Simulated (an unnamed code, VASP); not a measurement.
# The cost of calculations on La6

The system is a slab of composition La6. A run at the r²SCAN level (6 atoms, 10×10×1 k mesh) took 38 min in VASP, with 1 MPI rank on an Intel Xeon.

Starting cell: 6 atoms, edges of 3.750, 3.750 and 31.178 Å, angles of 90°, 90° and 60°. Relaxation of the atoms, run with the unnamed code. Settings: plane waves to 420 eV with PAW (an earlier set); a 10×10×1 k mesh; no spin polarisation; PBEsol. Result: no gap.

Another structure of this composition: 6 atoms, edges of 3.820, 3.820 and 31.036 Å, angles of 90°, 90° and 60°. Single point with forces, stress and fields on a grid, computed with VASP 6.6.1. Settings: plane waves to 440 eV with PAW (La); a 10×10×1 k mesh; no spin polarisation. r²SCAN took 38 min with 1 MPI rank on an Intel Xeon. Result: no gap, largest force 0.318 eV/Å.

The time of r²SCAN includes a first step with PBE, which took 8.8 min.

Each step of the r²SCAN run was launched with `mpirun -np 1 vasp_std > vasp.out`.

Times are wall-clock times, each measured once on a shared host, where other jobs can slow it. Results belong to these settings; their convergence is not shown here.
